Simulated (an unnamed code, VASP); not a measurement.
# What r²SCAN cost for WCo2

The system is a crystal of composition WCo2. A run at the r²SCAN level (6 atoms, 5×5×5 k mesh) took 11 s in the unnamed code, on 1 thread of an Intel Xeon Platinum 8259CL (Cascade Lake).

Starting cell: 6 atoms, space group Fd-3m, edges of 4.686 Å, angles of 60°, 12.13 Å³ per atom. Relaxation of cell and atoms, computed with VASP 6.6.1. Further output: populations. Settings: plane waves to 600 eV with PAW (Co, W_sv); a 10×10×10 k mesh; spin-polarised; PBE. Result: relaxed volume 12.02 Å³/atom, no gap, net moment 1.39 μB.

Another cell: 6 atoms, space group Fd-3m, edges of 4.863 Å, angles of 60°, 13.56 Å³ per atom. Single point with forces, stress and fields on a grid, run with the unnamed code. Settings: plane waves to 500 eV with PAW; a 5×5×5 k mesh; no spin polarisation. r²SCAN took 11 s on 1 thread of an Intel Xeon Platinum 8259CL (Cascade Lake). Result: no gap, pressure −33.2 GPa.

The r²SCAN run was launched with `dft run input.yaml --threads 1 --pin off --max-ram 2560MiB --backend cpu --events-out ev --progress --plain --runs-dir out`.

Times are wall-clock times, each measured once on a host shared with other jobs, which makes it rough. The unnamed code was a development build of December 2026, and later builds may differ in speed. The results hold for the settings shown, and need not be converged.
